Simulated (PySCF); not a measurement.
# What B97-2 and PBE0 cost for C8H12O3

C8H12O3 (SMILES CC1(OC=O)CC2CCC1O2) has 23 atoms, and is taken here as neutral and with spin multiplicity 1. An NMR calculation at the PBE0/pcSseg-1 level (247 basis functions) needed 88 s in PySCF, on 2 threads of an Intel Xeon at 2.7 GHz.

Neighbour distances: C–O 1.20 to 1.44 Å, C–C 1.52 to 1.55 Å, C–H 1.09 to 1.11 Å. NMR calculations, run with PySCF 2.14.0 (with in-house routines). Settings: pcSseg-1 (247 functions); density fitting. Each one ran with 2 threads of an Intel Xeon at 2.7 GHz.
- B97-2: 70 s; mean C shielding 116.9 ppm, mean H shielding 28.88 ppm, HOMO–LUMO gap 7.31 eV
- PBE0 (also field gradients and fields on a grid): 88 s; mean C shielding 116.9 ppm, mean H shielding 28.77 ppm, HOMO–LUMO gap 7.67 eV

No cost ratio is given, since the runs differ in settings.

Each time is the wall time of a single run on a host shared with other jobs, which makes it rough. The results hold for the settings shown, and need not be converged.
